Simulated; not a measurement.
# Timings for Sc2GaBiO2: PBE and r²SCAN

The system is a crystal of composition Sc2GaBiO2. A run at the r²SCAN level (6 atoms, 12×12×4 k mesh) took 2.1 min, on 1 thread of an Intel Xeon at 2.5 GHz (Skylake/Cascade Lake). Every run below took under ten minutes.

Cell: 6 atoms, space group P3m1, edges of 3.463, 3.463 and 10.777 Å, angles of 90°, 90° and 120°, 18.66 Å³ per atom. Single points with forces and stress, run with an electronic-structure code. Settings: a 12×12×4 k mesh; no spin polarisation. Each run used 1 thread of an Intel Xeon at 2.5 GHz (Skylake/Cascade Lake).

| Method | Basis | Gap (eV) | Pressure (GPa) | Largest force (eV/Å) | Wall time | Notes |
| --- | --- | --- | --- | --- | --- | --- |
| PBE | PAW, 420 eV | none | 0.0 | 0.010 | 5.4 min | also bands on a path, DOS, Bader charges, populations and fields on a grid |
| r²SCAN | PAW, 500 eV | none | −1.7 | 0.126 | 2.1 min |  |

No ratio is drawn from the two times, since the runs differ in settings.

The r²SCAN run was launched with `dft run input.yaml --threads 1 --pin off --max-ram 2560MiB --backend cpu --events-out ev --progress --plain --runs-dir out`.

Times are wall-clock times, each measured once on a shared host, where other jobs can slow it. The times of the program are those of a development build of December 2026. The results hold for the settings shown, and need not be converged.
